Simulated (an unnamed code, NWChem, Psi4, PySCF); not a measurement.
# What CCSD(T) cost for C4H8

C4H8 (SMILES CC1CC1) has 12 atoms, and is taken here as neutral and with spin multiplicity 1. A run at the CCSD(T)/def2-TZVPP level (236 basis functions) needed 8.0 min in the unnamed code, on 2 threads of an Arm Neoverse V1.

Neighbour distances: C–C 1.50 Å, C–H 1.08 to 1.09 Å. Single points, computed with the unnamed code. Each run used 2 threads of an Arm Neoverse V1.

| Method | Basis | Energy (hartree) | Correlation energy (hartree) | HOMO–LUMO gap (eV) | Dipole (D) | Wall time | Notes |
| --- | --- | --- | --- | --- | --- | --- | --- |
| BLYP-D4 | def2-TZVPP (236 functions) | −157.18786 | – | 7.23 | – | 3.2 s |  |
| revPBE-D4 | def2-TZVPP (236 functions) | −157.24598 | – | 7.39 | – | 3.0 s |  |
| B97M-V | def2-TZVPP (236 functions) | −157.27555 | – | 7.88 | – | 15 s |  |
| r²SCAN-D4 | def2-TZVPP (236 functions) | −157.16905 | – | 8.44 | 0.14 | 7.5 s | also forces |
| HSE06-D4 | def2-TZVPP (236 functions) | −157.06895 | – | 8.70 | – | 3.8 s |  |
| LC-ωPBE | def2-TZVPP (236 functions) | −157.17575 | – | 14.32 | – | 3.6 s |  |
| PBE0-D4 | def2-TZVPP (236 functions) | −157.07973 | – | 9.47 | – | 3.6 s |  |
| B2PLYP | def2-TZVPP (236 functions) | −157.11356 | – | – | – | 7.0 s | 4 frozen orbitals |
| MP2 | def2-QZVPP (468 functions) | −156.89520 | −0.73270 | – | – | 33 s | 4 frozen orbitals |
| RPA@PBE | def2-TZVPP (236 functions) | −157.27818 | −1.15692 | – | – | 7.0 s | 4 frozen orbitals |
| CCSD(T) | def2-TZVPP (236 functions) | −156.91533 | −0.76016 | – | – | 8.0 min | 4 frozen orbitals |

At the same numerical settings on the same kind of machine, B2PLYP/def2-TZVPP took about 2.2 times as long as BLYP-D4/def2-TZVPP, RPA@PBE/def2-TZVPP about 2.2 times and CCSD(T)/def2-TZVPP about 150 times. No ratio to BLYP-D4/def2-TZVPP is drawn for r²SCAN-D4/def2-TZVPP or MP2/def2-QZVPP, since the runs differ in settings.

Neighbour distances: C–C 1.50 Å, C–H 1.08 to 1.09 Å. Single points, run with Psi4 1.11. Settings: def2-SVP (96 functions).

| Method | Energy (hartree) | Correlation energy (hartree) | HOMO–LUMO gap (eV) | Dipole (D) | Notes |
| --- | --- | --- | --- | --- | --- |
| PBE | −156.86990 | – | 7.80 | 0.14 | also forces |
| M06-L | −157.07885 | – | 8.79 | 0.15 | also forces |
| HF | −155.98708 | – | 16.05 | 0.13 | also forces |
| HSE06 | −156.91759 | – | 9.23 | 0.14 | also forces |
| DSD-PBEP86 | −156.73361 | – | – | – | 4 frozen orbitals; density fitting for correlation |
| MP2 | −156.55411 | −0.56703 | – | – | 4 frozen orbitals |
| MP3 | −156.59810 | −0.61102 | – | – | 4 frozen orbitals |
| CCSD(T) | −156.62311 | −0.63603 | – | – | 4 frozen orbitals |

No ratio to PBE is drawn for the higher levels, since the runs differ in hardware or settings. MP2 gives 89 % of the correlation energy of CCSD(T). A busy host probably lengthened the run of MP3.

The geometry is the same as just above. Single points, run with NWChem 7.3.0. Settings: def2-SVP (96 functions).

| Method | Energy (hartree) | Correlation energy (hartree) | HOMO–LUMO gap (eV) | Dipole (D) | Notes |
| --- | --- | --- | --- | --- | --- |
| PBE | −156.86990 | – | 7.80 | 0.14 | also forces |
| r²SCAN | −156.99199 | – | – | – | also forces |
| HF | −155.98708 | – | 16.05 | 0.13 | also forces |
| PBE0 | −156.90565 | – | 10.02 | 0.14 | also forces |
| B2PLYP | −156.90217 | – | – | – | 4 frozen orbitals |
| MP2 | −156.55411 | −0.56703 | – | – | 4 frozen orbitals; also forces |
| CCSD(T) | −156.62311 | −0.63603 | – | – | 4 frozen orbitals |

MP2 gives 89 % of the correlation energy of CCSD(T).

The geometry is the same as just above. Single points, computed with PySCF 2.14.0. Settings: def2-SVP (96 functions). Each run used 1 thread of an Intel Xeon at 2.7 GHz.

| Method | Energy (hartree) | Correlation energy (hartree) | HOMO–LUMO gap (eV) | Dipole (D) | Notes |
| --- | --- | --- | --- | --- | --- |
| PBE | −156.86990 | – | 7.80 | 0.14 |  |
| r²SCAN | −156.99200 | – | 8.83 | 0.14 |  |
| HF | −155.98708 | – | 16.05 | 0.13 | also forces |
| PBE0 | −156.90565 | – | 10.02 | 0.14 |  |
| CCSD(T) | −156.62311 | −0.63603 | – | – | 4 frozen orbitals |

The CCSD(T)/def2-TZVPP run was launched with `dft run in.yaml --threads 2 --pin off --events-out ev --progress --plain --max-ram 4352MiB`.

Each time is the wall time of a single run on a host shared with other jobs, which makes it rough. The unnamed code was a development build of December 2026, and later builds may differ in speed. Unless noted, its times include a search for a lower state from other starts. Results belong to these settings; their convergence is not shown here.
